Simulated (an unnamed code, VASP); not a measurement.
# Ba8Zr8HO23: results and run times by method

The system is a supercell of composition Ba8Zr8HO23. A run at the HSE06 level (40 atoms, 1×1×1 shifted k mesh) took 13 s in the unnamed code, on one NVIDIA GB200 GPU and 8 threads of an Arm Neoverse V2.

Cell: 40 atoms, edges of 8.362 Å, angles of 90°, 14.62 Å³ per atom. Single point with forces, populations and analysis of states, run with the unnamed code. Settings: plane waves to 420 eV with PAW; a 1×1×1 shifted k mesh; spin-polarised; symmetry off. HSE06 took 13 s on one NVIDIA GB200 GPU and 8 threads of an Arm Neoverse V2. Result: gap 0.60 eV, largest force 0.218 eV/Å, net moment 1.00 μB.

At one k point in this cell, the results of HSE06 may be off.

The cell is the same as above. Single point with forces, stress, populations and fields on a grid, computed with VASP 6.6.1. Settings: plane waves to 520 eV with PAW (Ba_sv, H, O, Zr_sv); a 1×1×1 shifted k mesh; spin-polarised; symmetry off; PBEsol with 1 MPI rank on an Intel Xeon Platinum 8259CL (Cascade Lake). Result: pressure 1.3 GPa, largest force 0.109 eV/Å, net moment 0.41 μB.

A busy host probably lengthened the run of PBEsol.

The HSE06 run was launched with `dft run in.yaml --threads 8 --pin off --max-ram 118750MiB --runs-dir r --events-out ev --progress --plain --backend cuda --devices 0, --max-vram 170GiB`.

Times are wall-clock times, each measured once on a shared host, where other jobs can slow it. Other jobs may have used the GPU too. The times of the unnamed code are those of a development build of December 2026. With spin, its times can include a search for a lower state. Gaps lie between the cell's highest filled and lowest empty level on the k mesh. The 1×1×1 mesh is coarse, and a denser one would cost more. Results belong to these settings; their convergence is not shown here.
